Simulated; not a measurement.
# Timings for Si3H3Cl: HF and r²SCAN

Si3H3Cl (SMILES [SiH+]=[Si][SiH2]Cl) has 7 atoms, and is taken here with a charge of +1 and with spin multiplicity 2. A run at the r²SCAN-D4/def2-SVP level (87 basis functions) finished in 3.9 s, on 2 threads of an AMD EPYC 7R43 (Zen 3).

Neighbour distances: Si–Cl 2.03 Å, Si–Si 2.25 to 2.37 Å, Si–H 1.47 to 1.51 Å. Single points, computed with an electronic-structure code. Settings: unrestricted. Hardware for each run: 2 threads of an AMD EPYC 7R43 (Zen 3).

| Method | Basis | Energy (hartree) | Wall time | Notes |
| --- | --- | --- | --- | --- |
| r²SCAN-D4 | def2-SVP (87 functions) | −1329.60454 | 3.9 s | no search from other starts |
| HF | STO-3G (39 functions) | −1312.91948 | 2.0 s |  |

No cost ratio is given, since the runs differ in settings.

The r²SCAN-D4/def2-SVP run was launched with `dft run input.yaml --threads 2 --pin off --max-ram 4350MiB --events-out events.jsonl --progress --plain --runs-dir runs`.

Each time is the wall time of a single run on a host shared with other jobs, which makes it rough. The program was a development build of December 2026, and later builds may differ in speed. Unless noted, its times include a search for a lower state from other starts. The results hold for the settings shown, and need not be converged.
